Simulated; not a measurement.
# What PBE and RPA@PBE cost for In9As10H28

In9As10H28 has 47 atoms, and is taken here with a charge of +1 and with spin multiplicity 1. A run at the RPA@PBE/def2-TZVP level (1098 basis functions) finished in 23 s, on one NVIDIA H100 GPU and 11 threads of an AMD EPYC 7R13 (Zen 3), building on an earlier run. Every run below took under a minute.

Neighbour distances: In–As 2.61 to 2.78 Å, In–H 1.72 to 1.76 Å, As–H 1.53 Å. Single points, run with an electronic-structure code. Settings: def2-TZVP (1098 functions); no search from other starts; core potential; started from an earlier run. Each run used one NVIDIA H100 GPU and 11 threads of an AMD EPYC 7R13 (Zen 3).

| Method | Energy (hartree) | Correlation energy (hartree) | HOMO–LUMO gap (eV) | Wall time | Notes |
| --- | --- | --- | --- | --- | --- |
| PBE-D4 | −24083.66638 | – | 3.19 | 6.5 s | density fitting |
| r²SCAN-D4 | −24087.56943 | – | 3.58 | 7.5 s | density fitting |
| PBE0-D4 | −24084.34538 | – | 4.79 | 14 s | density fitting; also forces |
| MP2 | −24066.69456 | −5.36319 | – | 20 s | 126 frozen orbitals |
| RPA@PBE | −24068.87022 | −7.99111 | – | 23 s | 126 frozen orbitals |

No ratio to PBE-D4 is drawn for the higher levels, because of different settings or a start from an earlier run.

The RPA@PBE run was launched with `dft run in.yaml --threads 11 --pin off --events-out ev --progress --plain --max-ram 166912MiB --backend cuda --devices 0, --max-vram 75GiB`.

Each time is the wall time of a single run on a host shared with other jobs, which makes it rough. The times of the program are those of a development build of December 2026. Results belong to these settings; their convergence is not shown here.
